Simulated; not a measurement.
# Ta2Te6 at 3 levels of theory: results, times and hardware

Ta2Te6 has 8 atoms, and is taken here with a charge of −1 and with spin multiplicity 2. A run at the PBE0-D4/def2-SVP level (220 basis functions) took 47 s, on 4 threads of an Arm Neoverse V1.

Neighbour distances: Ta–Ta 2.90 Å, Ta–Te 2.53 to 3.15 Å, Te–Te 2.81 Å. Single points, run with an electronic-structure code. Settings: def2-SVP (220 functions); unrestricted; no search from other starts; core potential. Each one ran with 4 threads of an Arm Neoverse V1.

| Method | Energy (hartree) | Wall time | Notes |
| --- | --- | --- | --- |
| PBE-D4 | −1722.66360 | 22 s | started from an earlier run |
| r²SCAN-D4 | −1723.30048 | 54 s | started from an earlier run |
| PBE0-D4 | −1722.65998 | 47 s |  |

No ratio to PBE-D4 is drawn for r²SCAN-D4 or PBE0-D4, because of different settings or a start from an earlier run.

The PBE0-D4 run was launched with `dft run in.yaml --threads 4 --pin off --events-out ev --progress --plain --max-ram 6963MiB`.

Each time is the wall time of a single run on a host shared with other jobs, which makes it rough. The program was a development build of December 2026, and later builds may differ in speed. Results belong to these settings; their convergence is not shown here.
